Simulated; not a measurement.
What PBE and B3LYP cost for C3H6N

C3H6N (SMILES C#N.[CH2]C) has 10 atoms, and is taken here as neutral and with spin multiplicity 2. A geometry optimisation at the B3LYP-D4/def2-TZVPP level (208 basis functions) took 2.8 min, on 4 threads of an AMD EPYC (Zen 3). Every run below took under five minutes.

Neighbour distances at the start: C–N 1.17 Å, C–C 1.49 Å, C–H 1.10 to 1.12 Å. No bond of normal length joins CHN and C2H5, which come within 2.24 Å. Geometry optimisations, run with an electronic-structure code. Settings: unrestricted.

Method     Basis                       Energy (hartree)  Dipole (D)  Wall time  Hardware
PBE-D4     def2-SVP (86 functions)     −172.22280        3.78        4.6 s      4 threads, AMD EPYC 9R14 (Zen 4)
r²SCAN-D4  def2-TZVPP (208 functions)  −172.54538        3.77        3.6 min    4 threads, AMD EPYC (Zen 3)
HF         6-31G* (72 functions)       −171.47508        3.90        7.2 s      4 threads, AMD EPYC 9R14 (Zen 4)
B3LYP-D4   def2-TZVPP (208 functions)  −172.66821        3.83        2.8 min    4 threads, AMD EPYC (Zen 3)
PBE0-D4    def2-TZVPP (208 functions)  −172.43683        3.85        87 s       4 threads, Intel Xeon at 2.5 GHz (Skylake/Cascade Lake)

No ratio to PBE-D4/def2-SVP is drawn for r²SCAN-D4/def2-TZVPP, B3LYP-D4/def2-TZVPP or PBE0-D4/def2-TZVPP, since the runs differ in hardware and settings.

The B3LYP-D4/def2-TZVPP run was launched with:
    dft run input.yaml --threads 4 --pin off --max-ram 10240MiB --backend cpu --events-out ev --progress --plain --runs-dir out

Times are wall-clock times, each measured once on a host shared with other jobs, which makes it rough. The program was a development build of December 2026, and later builds may differ in speed. Unless noted, its times include a search for a lower state from other starts. The results hold for the settings shown, and need not be converged.
